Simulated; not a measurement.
# The cost of calculations on BGe2

BGe2 has 3 atoms, and is taken here as neutral and with spin multiplicity 2. A run at the CCSD(T)/cc-pVTZ level (116 basis functions) needed 24 s, on one NVIDIA H100 GPU and 2 threads of an AMD EPYC 7R13 (Zen 3). Every run below took under a minute.

Neighbour distances: B–Ge 2.03 Å. Single points, computed with an electronic-structure code. Settings: cc-pVTZ (116 functions); unrestricted.

| Method | Energy (hartree) | Correlation energy (hartree) | Wall time | Hardware | Notes |
| --- | --- | --- | --- | --- | --- |
| PBE | −4178.15356 | – | 6.5 s | 1 × NVIDIA H100 + 2 threads, AMD EPYC 7R13 (Zen 3) |  |
| r²SCAN | −4178.77205 | – | 10 s | 1 × NVIDIA H100 + 2 threads, AMD EPYC 7R13 (Zen 3) |  |
| HF | −4175.39421 | – | 53 s | 1 thread, AMD EPYC 7R13 (Zen 3) |  |
| B3LYP | −4178.91129 | – | 2.6 s | 1 × NVIDIA H100 + 2 threads, AMD EPYC 7R13 (Zen 3) |  |
| PBE0 | −4178.24920 | – | 3.2 s | 1 × NVIDIA H100 + 2 threads, AMD EPYC 7R13 (Zen 3) |  |
| ωB97M-V | −4178.56693 | – | 7.0 s | 1 × NVIDIA H100 + 2 threads, AMD EPYC 7R13 (Zen 3) |  |
| B2PLYP | −4177.95978 | – | 6.5 s | 1 × NVIDIA H100 + 2 threads, AMD EPYC 7R13 (Zen 3) | 29 frozen orbitals |
| RPA@PBE | −4175.80518 | −0.48704 | 7.0 s | 1 × NVIDIA H100 + 2 threads, AMD EPYC 7R13 (Zen 3) | 29 frozen orbitals |
| CCSD(T) | −4175.67251 | −0.27829 | 24 s | 1 × NVIDIA H100 + 2 threads, AMD EPYC 7R13 (Zen 3) | 29 frozen orbitals |

No ratio to PBE is drawn for the higher levels, because of searches for a lower state. ⟨S²⟩ of the unrestricted determinant reaches 1.62, against 0.75 for a pure spin state. The T1 diagnostic reaches 0.079, so coupled cluster is less dependable here than usual.

The CCSD(T) run was launched with `dft run in.yaml --threads 2 --pin off --events-out ev --progress --plain --max-ram 16896MiB --backend cuda --devices 0, --max-vram 18GiB`.

Each time is the wall time of a single run on a host shared with other jobs, which makes it rough. Other jobs may have used the GPU too. The program was a development build of December 2026, and later builds may differ in speed. Unless noted, its times include a search for a lower state from other starts. Results belong to these settings; their convergence is not shown here.
